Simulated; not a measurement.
# SnH4OCl2: results and run times by method

SnH4OCl2 has 8 atoms, and is taken here as neutral and with spin multiplicity 1. A geometry optimisation at the PBE0-D4/def2-SVP level (96 basis functions) finished in 82 s, on 2 threads of an Arm Neoverse V2.

Neighbour distances at the start include: Sn–Cl 2.33 to 2.34 Å, Sn–O 1.96 Å, Sn–H 1.69 Å, O–H 0.97 Å. No bond of normal length joins SnH2OCl2 and H2, which come within 2.21 Å. Geometry optimisation, computed with an electronic-structure code. Settings: def2-SVP (96 functions); core potential. PBE0-D4 took 82 s on 2 threads of an Arm Neoverse V2. Result: energy −1211.66062 hartree, dipole 0.73 D.

Neighbour distances at the start include: Sn–Cl 2.36 to 2.40 Å, Sn–O 1.99 Å, Sn–H 1.72 Å, O–H 0.98 Å. No bond of normal length joins SnH2OCl2 and H2, which come within 2.18 Å. Geometry optimisation, run with an electronic-structure code. Settings: def2-SVP (96 functions); core potential. PBE took 49 s on 2 threads of an Arm Neoverse V1. Result: energy −1211.56636 hartree, dipole 0.90 D.

The PBE0-D4 run was launched with `dft run input.yaml --threads 2 --pin off --max-ram 3072MiB --backend cpu --events-out ev --progress --plain --runs-dir out`.

Times are wall-clock times, each measured once on a shared host, where other jobs can slow it. The program was a development build of December 2026, and later builds may differ in speed. Unless noted, its times include a search for a lower state from other starts. The results hold for the settings shown, and need not be converged.
